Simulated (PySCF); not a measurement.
# C7H9F at 2 levels of theory: results, times and hardware

C7H9F (SMILES CCC1=CCC(F)=C1) has 17 atoms, and is taken here as neutral and with spin multiplicity 1. A TDDFT calculation at the CAM-B3LYP/def2-SVPD level (235 basis functions) took 46 s in PySCF, on 1 thread of an Arm Neoverse V2.

Neighbour distances: C–F 1.34 Å, C–C 1.34 to 1.53 Å, C–H 1.07 to 1.09 Å. NMR calculation with fields on a grid, computed with PySCF 2.14.0 (with in-house routines). Settings: pcSseg-1 (181 functions); density fitting. WP04 took 25 s on 1 thread of an Arm Neoverse V2. Result: mean C shielding 79.9 ppm, mean H shielding 29.24 ppm, HOMO–LUMO gap 4.75 eV.

Another geometry was used too. Neighbour distances: C–F 1.32 Å, C–C 1.34 to 1.53 Å, C–H 1.09 to 1.11 Å. TDDFT calculation with polarisability, computed with PySCF 2.14.0 (with in-house routines). Settings: def2-SVPD (235 functions); density fitting; continuum solvent, dimethylsulfoxide. CAM-B3LYP (6 singlets) took 46 s on 1 thread of an Arm Neoverse V2. Result: lowest singlet excitation 5.04 eV, HOMO–LUMO gap 8.16 eV.

Each time is the wall time of a single run on a shared host, where other jobs can slow it. The results hold for the settings shown, and need not be converged.
